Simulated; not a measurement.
# Timings for CsCNO: PBE, HSE06 and more

The system is a crystal of composition CsCNO. A run at the HSE06 level (8 atoms, 4×4×4 k mesh) took 1.9 min, on 4 threads of an Intel Xeon Platinum 8488C (Sapphire Rapids).

Cell: 8 atoms, space group Ima2, edges of 6.109 Å, angles of 98.3°, 115.8° and 115°, 21.32 Å³ per atom. Single points with forces and stress, computed with an electronic-structure code. Settings: no spin polarisation.

| Method | Basis | k mesh | Gap (eV) | Pressure (GPa) | Largest force (eV/Å) | Wall time | Hardware | Notes |
| --- | --- | --- | --- | --- | --- | --- | --- | --- |
| PBE | PAW, 420 eV | 6×6×6 | 4.66 | 2.1 | 0.807 | 7.8 s | 4 threads, Intel Xeon Platinum 8488C (Sapphire Rapids) | also bands on a path |
| r²SCAN | PAW, 500 eV | 4×4×4 | 5.09 | 0.0 | 0.002 | 13 s | 2 threads, Arm Neoverse V1 |  |
| HSE06 | PAW, 420 eV | 4×4×4 | 5.99 | −0.1 | 0.655 | 1.9 min | 4 threads, Intel Xeon Platinum 8488C (Sapphire Rapids) | also bands on a path |
| PBE0 | PAW, 420 eV | 4×4×4 | 6.75 | −0.2 | 0.683 | 1.9 min | 4 threads, Intel Xeon Platinum 8488C (Sapphire Rapids) | also bands on a path |

No ratio to PBE is drawn for r²SCAN, HSE06 or PBE0, since the runs differ in hardware or settings.

Starting cell: 8 atoms, space group Ima2, edges of 6.233 Å, angles of 98.4°, 115.6° and 114.9°, 22.67 Å³ per atom. Relaxation of cell and atoms, run with an electronic-structure code. Settings: plane waves to 500 eV with PAW; a 6×6×6 k mesh; no spin polarisation. r²SCAN took 40 s on 4 threads of an Intel Xeon Platinum 8488C (Sapphire Rapids). Result: relaxed volume 21.32 Å³/atom, gap 5.09 eV.

The HSE06 run was launched with `dft run input.yaml --threads 4 --pin off --max-ram 5529MiB --backend cpu --events-out ev --progress --plain --runs-dir out`.

Each time is the wall time of a single run on a shared host, where other jobs can slow it. The times of the program are those of a development build of December 2026. Gaps are read on the k mesh, which can miss the band edges. Results belong to these settings; their convergence is not shown here.
